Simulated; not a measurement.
# Timings for C7H6N2: r²SCAN and PBE0

C7H6N2 (SMILES C#Cc1cn[nH]c1C=C) has 15 atoms, and is taken here as neutral and with spin multiplicity 3, which need not be its ground state. A run at the PBE0/def2-SVPD level (228 basis functions) finished in 58 s, on 2 threads of an AMD EPYC (Zen 3). Every run below took under a minute.

Neighbour distances include: N–N 1.33 Å, C–N 1.32 to 1.36 Å, C–C 1.21 to 1.45 Å, N–H 1.01 Å. Single point, computed with an electronic-structure code. Settings: def2-SVPD (228 functions); unrestricted. PBE0 took 58 s on 2 threads of an AMD EPYC (Zen 3). Result: energy −378.93945 hartree.

Another geometry was used too. Neighbour distances include: N–N 1.33 Å, C–N 1.32 to 1.36 Å, C–C 1.20 to 1.44 Å, N–H 1.01 Å. Single point, run with an electronic-structure code. Settings: def2-SVP (156 functions); unrestricted; no search from other starts. r²SCAN-D4 took 24 s on 2 threads of an AMD EPYC (Zen 3). Result: energy −379.14893 hartree.

The PBE0/def2-SVPD run was launched with `dft run input.yaml --threads 2 --pin off --max-ram 5220MiB --events-out events.jsonl --progress --plain --runs-dir runs`.

Each time is the wall time of a single run on a host shared with other jobs, which makes it rough. The times of the program are those of a development build of December 2026. Unless noted, its times include a search for a lower state from other starts. The results hold for the settings shown, and need not be converged.
